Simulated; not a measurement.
# How long does CCSD(T) take for C5H2FNO2?

C5H2FNO2 (SMILES N#CC1=C(F)CC(=O)O1) has 11 atoms, and is taken here as neutral and with spin multiplicity 1. A run at the CCSD(T)/def2-SVP level (136 basis functions) needed 33 s, on 4 threads of an Arm Neoverse V2. Every run below took under a minute.

Neighbour distances include: C–F 1.32 Å, C–O 1.19 to 1.39 Å, C–N 1.17 Å, C–C 1.35 to 1.53 Å. Single points, computed with an electronic-structure code. Each one ran with 4 threads of an Arm Neoverse V2.

| Method | Basis | Energy (hartree) | Correlation energy (hartree) | Wall time | Notes |
| --- | --- | --- | --- | --- | --- |
| MP2 | def2-TZVPP (307 functions) | −495.92025 | −1.65218 | 8.1 s | 9 frozen orbitals |
| CCSD(T) | def2-SVP (136 functions) | −495.08419 | −1.40411 | 33 s | 9 frozen orbitals |

No cost ratio is given, since the runs differ in settings.

Another geometry was used too. Neighbour distances include: C–F 1.32 Å, C–O 1.19 to 1.38 Å, C–N 1.14 Å, C–C 1.35 to 1.53 Å. Single point, run with an electronic-structure code. Settings: def2-SVP (136 functions); no search from other starts. r²SCAN-D4 took 1.8 s on 4 threads of an Arm Neoverse V2. Result: energy −496.10175 hartree.

The CCSD(T)/def2-SVP run was launched with `dft run input.yaml --threads 4 --pin off --max-ram 7830MiB --events-out events.jsonl --progress --plain --runs-dir runs`.

Times are wall-clock times, each measured once on a shared host, where other jobs can slow it. The program was a development build of December 2026, and later builds may differ in speed. Unless noted, its times include a search for a lower state from other starts. Results belong to these settings; their convergence is not shown here.
